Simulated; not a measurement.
# CrHOCl5: results and run times by method

CrHOCl5 has 8 atoms, and is taken here with a charge of −4 and with spin multiplicity 3, which need not be its ground state. A run at the MP2/def2-SVPD level (200 basis functions) took 27 s, on 4 threads of an Arm Neoverse N1, building on an earlier run. Every run below took under five minutes.

Neighbour distances: Cr–Cl 2.42 to 2.48 Å, Cr–O 1.88 Å, O–H 0.98 Å. No bond of normal length joins CrHOCl3, Cl and Cl, which come within 39.21 Å. Single points, computed with an electronic-structure code. Settings: unrestricted; no search from other starts. Each run used 4 threads of an Arm Neoverse N1.

| Method | Basis | Energy (hartree) | Correlation energy (hartree) | Wall time | Notes |
| --- | --- | --- | --- | --- | --- |
| PBE-D4 | def2-TZVPD (327 functions) | −3420.43212 | – | 36 s | started from an earlier run |
| r²SCAN-D4 | def2-TZVPD (327 functions) | −3421.46824 | – | 1.8 min | started from an earlier run |
| HF | STO-3G (69 functions) | −3379.36245 | – | 4.0 s |  |
| LC-ωPBE | def2-TZVPD (327 functions) | −3420.81701 | – | 80 s | started from an earlier run |
| PBE0-D4 | def2-TZVPD (327 functions) | −3420.61974 | – | 2.7 min | started from an earlier run |
| B2PLYP | def2-TZVPD (327 functions) | −3420.77110 | – | 2.1 min | 31 frozen orbitals; started from an earlier run |
| MP2 | def2-SVPD (200 functions) | −3416.83072 | −1.22650 | 27 s | 31 frozen orbitals; started from an earlier run |

No ratio to PBE-D4/def2-TZVPD is drawn for the higher levels, because of different settings or a start from an earlier run. The highest filled level lies above zero in at least one run, where the extra charge is then held only by the finite basis. ⟨S²⟩ of the unrestricted determinant reaches 3.01, against 2.00 for a pure spin state.

The MP2/def2-SVPD run was launched with `dft run in.yaml --threads 4 --pin off --events-out ev --progress --plain --max-ram 8704MiB`.

Times are wall-clock times, each measured once on a shared host, where other jobs can slow it. The program was a development build of December 2026, and later builds may differ in speed. Results belong to these settings; their convergence is not shown here.
